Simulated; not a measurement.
# Timings for AlBGeH4: HF and r²SCAN

AlBGeH4 has 7 atoms, and is taken here as neutral and with spin multiplicity 1. A run at the r²SCAN-D4/def2-SVP level (84 basis functions) finished in 3.9 s, on 1 thread of an Arm Neoverse V1. Every run below took under ten seconds.

Neighbour distances: Al–Ge 2.42 Å, Al–B 2.05 Å, Ge–H 1.67 Å, B–H 1.19 to 1.21 Å. Single points, run with an electronic-structure code. Each one ran with 1 thread of an Arm Neoverse V1.

| Method | Basis | Energy (hartree) | Wall time | Notes |
| --- | --- | --- | --- | --- |
| r²SCAN-D4 | def2-SVP (84 functions) | −2346.16715 | 3.9 s | no search from other starts |
| HF | STO-3G (36 functions) | −2317.34076 | 0.24 s |  |

No cost ratio is given, since the runs differ in settings.

The r²SCAN-D4/def2-SVP run was launched with `dft run input.yaml --threads 1 --pin off --max-ram 2610MiB --events-out events.jsonl --progress --plain --runs-dir runs`.

Each time is the wall time of a single run on a shared host, where other jobs can slow it. The times of the program are those of a development build of December 2026. Unless noted, its times include a search for a lower state from other starts. The results hold for the settings shown, and need not be converged.
